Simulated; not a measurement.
# Si2H6S2O: results and run times by method

Si2H6S2O (SMILES O[SiH2][SiH2]SS) has 11 atoms, and is taken here as neutral and with spin multiplicity 1. A geometry optimisation at the ωB97X-V/def2-SVP level (116 basis functions) took 4.3 min, on 1 thread of an Arm Neoverse V1. Every run below took under five minutes.

Neighbour distances at the start include: S–S 2.12 Å, Si–S 2.19 Å, Si–Si 2.36 Å, Si–O 1.69 Å. Geometry optimisations, computed with an electronic-structure code. Settings: def2-SVP (116 functions). Each one ran with 1 thread of an Arm Neoverse V1.

| Method | Energy (hartree) | Dipole (D) | Wall time |
| --- | --- | --- | --- |
| PBE-D4 | −1453.04084 | 1.17 | 49 s |
| ωB97X-V | −1453.51954 | 1.11 | 4.3 min |

No ratio is drawn from the two times, because of possibly different numbers of steps.

The ωB97X-V run was launched with `dft run input.yaml --threads 1 --pin off --max-ram 2560MiB --backend cpu --events-out ev --progress --plain --runs-dir out`.

Each time is the wall time of a single run on a host shared with other jobs, which makes it rough. The program was a development build of December 2026, and later builds may differ in speed. Unless noted, its times include a search for a lower state from other starts. Results belong to these settings; their convergence is not shown here.
